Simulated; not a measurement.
CHF2GaSi at 3 levels of theory: results, times and hardware

CHF2GaSi (SMILES F[Si+]=[CH][Ga][F]) has 6 atoms, and is taken here with a charge of +1 and with spin multiplicity 2. A run at the CCSD(T)/def2-SVP level (97 basis functions) took 14 s, on 2 threads of an Intel Xeon 6975P-C (Granite Rapids). Every run below took under a minute.

Neighbour distances include: Ga–F 1.69 Å, Ga–C 1.83 Å, Si–F 1.60 Å, Si–C 1.73 Å. Single points, computed with an electronic-structure code. Settings: unrestricted. Each run used 2 threads of an Intel Xeon 6975P-C (Granite Rapids).

Method   Basis                       Energy (hartree)  Correlation energy (hartree)  Wall time  Notes
PBE0     def2-TZVPD (223 functions)  −2451.97089       –                             9.6 s      also forces
MP2      def2-TZVPP (197 functions)  −2450.32551       −0.94012                      8.4 s      17 frozen orbitals
CCSD(T)  def2-SVP (97 functions)     −2449.51349       −0.78931                      14 s       17 frozen orbitals

No ratio to PBE0/def2-TZVPD is drawn for MP2/def2-TZVPP or CCSD(T)/def2-SVP, since the runs differ in settings.

The CCSD(T)/def2-SVP run was launched with:
    dft run input.yaml --threads 2 --pin off --max-ram 4350MiB --events-out events.jsonl --progress --plain --runs-dir runs

Times are wall-clock times, each measured once on a shared host, where other jobs can slow it. The program was a development build of December 2026, and later builds may differ in speed. Unless noted, its times include a search for a lower state from other starts. The results hold for the settings shown, and need not be converged.
